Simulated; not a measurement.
# How long does CCSD(T) take for C3H2S?

C3H2S has 6 atoms, and is taken here as neutral and with spin multiplicity 1. A run at the CCSD(T)/def2-TZVPP level (163 basis functions) finished in 26 s, on 2 threads of an Arm Neoverse V2. Every run below took under a minute.

Neighbour distances: C–S 1.79 to 1.96 Å, C–C 1.31 to 1.41 Å, S–H 1.36 Å, C–H 1.10 Å. Single points, run with an electronic-structure code. Settings: def2-TZVPP (163 functions). Each one ran with 2 threads of an Arm Neoverse V2.

| Method | Energy (hartree) | Correlation energy (hartree) | HOMO–LUMO gap (eV) | Wall time | Notes |
| --- | --- | --- | --- | --- | --- |
| PBE-D4 | −513.19316 | – | – | 1.6 s |  |
| r²SCAN-D4 | −513.40708 | – | – | 3.6 s |  |
| B3LYP-D4 | −513.52226 | – | – | 2.3 s |  |
| PBE0-D4 | −513.22311 | – | 5.00 | 2.3 s |  |
| ωB97M-V | −513.43615 | – | – | 7.0 s |  |
| CCSD(T) | −512.76721 | −0.69400 | – | 26 s | 8 frozen orbitals |

With matching settings and hardware, r²SCAN-D4 took about 2.2 times as long as PBE-D4, ωB97M-V about 4.2 times and CCSD(T) about 15 times.

The CCSD(T) run was launched with `dft run in.yaml --threads 2 --pin off --events-out ev --progress --plain --max-ram 4352MiB`.

Times are wall-clock times, each measured once on a host shared with other jobs, which makes it rough. The times of the program are those of a development build of December 2026. Unless noted, its times include a search for a lower state from other starts. The results hold for the settings shown, and need not be converged.
